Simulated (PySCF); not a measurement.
# The cost of calculations on C3H5S

C3H5S (SMILES [S-]C1CC1) has 9 atoms, and is taken here with a charge of −1 and with spin multiplicity 1. An NMR calculation at the PBE0/pcSseg-1 level (100 basis functions) finished in 7.4 s in PySCF, on 1 thread of an Arm Neoverse V1.

Neighbour distances: C–S 1.78 Å, C–C 1.51 Å, C–H 1.09 to 1.10 Å. NMR calculations, run with PySCF 2.14.0 (with in-house routines). Settings: density fitting. Each one ran with 1 thread of an Arm Neoverse V1.
- PBE0 (pcSseg-1, 100 functions; also field gradients and fields on a grid): 7.4 s; mean C shielding 166.6 ppm, mean H shielding 31.31 ppm, HOMO–LUMO gap 5.01 eV
- ωB97X-D (pcSseg-2, 221 functions): 20 s; mean C shielding 165.1 ppm, mean H shielding 31.23 ppm, HOMO–LUMO gap 7.55 eV

No cost ratio is given, since the runs differ in settings.

Times are wall-clock times, each measured once on a host shared with other jobs, which makes it rough. Results belong to these settings; their convergence is not shown here.
